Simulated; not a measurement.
# C2HAlGa at 3 levels of theory: results, times and hardware

C2HAlGa has 5 atoms, and is taken here with a charge of −1 and with spin multiplicity 3, which need not be its ground state. A run at the CCSD(T)/def2-SVPD level (110 basis functions) finished in 69 s, on 2 threads of an Intel Xeon at 2.5 GHz (Skylake/Cascade Lake).

Neighbour distances: Ga–C 1.97 Å, Al–C 1.90 Å, C–C 1.26 Å, Al–H 1.62 Å. Single points, run with an electronic-structure code. Settings: unrestricted. Each run used 2 threads of an Intel Xeon at 2.5 GHz (Skylake/Cascade Lake).

| Method | Basis | Energy (hartree) | Correlation energy (hartree) | Wall time | Notes |
| --- | --- | --- | --- | --- | --- |
| MP2 | def2-TZVPPD (193 functions) | −2242.00074 | −0.55231 | 2.1 min | 16 frozen orbitals |
| CCSD(T) | def2-SVPD (110 functions) | −2241.57806 | −0.54715 | 69 s | 16 frozen orbitals |

No cost ratio is given, since the runs differ in settings. ⟨S²⟩ of the unrestricted determinant reaches 2.15, against 2.00 for a pure spin state.

Another geometry was used too. Neighbour distances: Ga–C 1.96 Å, Al–C 1.91 Å, C–C 1.27 Å, Al–H 1.75 Å. Single point, computed with an electronic-structure code. Settings: def2-SVPD (110 functions); unrestricted; no search from other starts. r²SCAN-D4 took 7.5 s on 2 threads of an Intel Xeon at 2.5 GHz (Skylake/Cascade Lake). Result: energy −2243.56985 hartree.

The CCSD(T)/def2-SVPD run was launched with `dft run input.yaml --threads 2 --pin off --max-ram 4350MiB --events-out events.jsonl --progress --plain --runs-dir runs`.

Times are wall-clock times, each measured once on a shared host, where other jobs can slow it. The times of the program are those of a development build of December 2026. Unless noted, its times include a search for a lower state from other starts. The results hold for the settings shown, and need not be converged.
